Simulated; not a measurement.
C8H15ClN2 at 7 levels of theory: results, times and hardware

C8H15ClN2 (SMILES CCCCn1cc[n+](C)c1.[Cl-]) has 26 atoms, and is taken here as neutral and with spin multiplicity 1. A run at the RPA@PBE/def2-SVP level (233 basis functions) took 11 s, on 4 threads of an Arm Neoverse V2, building on an earlier run.

Neighbour distances: C–N 1.37 to 1.46 Å, C–C 1.37 to 1.53 Å, C–H 1.09 to 1.11 Å. No bond of normal length joins C8H15N2 and Cl, which come within 2.36 Å. Single points, computed with an electronic-structure code. Settings: no search from other starts. Each run used 4 threads of an Arm Neoverse V2.

Method     Basis                      Energy (hartree)  Correlation energy (hartree)  HOMO–LUMO gap (eV)  Dipole (D)  Wall time  Notes
PBE-D4     def2-SVP (233 functions)   −882.41418        –                             3.69                –           3.8 s      started from an earlier run
r²SCAN-D4  def2-TZVP (437 functions)  −883.47090        –                             4.05                6.30        18 s       started from an earlier run; also forces
HF         STO-3G (74 functions)      −870.01795        –                             11.83               –           0.50 s
PBE0-D4    def2-SVP (233 functions)   −882.50286        –                             5.63                –           7.0 s      started from an earlier run
PBE-QIDH   def2-TZVP (437 functions)  −882.92268        –                             –                   –           34 s       15 frozen orbitals; started from an earlier run
MP2        def2-SVP (233 functions)   −881.18441        −1.58537                      –                   –           6.5 s      15 frozen orbitals; started from an earlier run
RPA@PBE    def2-SVP (233 functions)   −882.06868        −2.55780                      –                   –           11 s       15 frozen orbitals; started from an earlier run

No ratio to PBE-D4/def2-SVP is drawn for the higher levels, because of different settings or a start from an earlier run.

The RPA@PBE/def2-SVP run was launched with:
    dft run in.yaml --threads 4 --pin off --events-out ev --progress --plain --max-ram 6963MiB

Each time is the wall time of a single run on a shared host, where other jobs can slow it. The times of the program are those of a development build of December 2026. The results hold for the settings shown, and need not be converged.
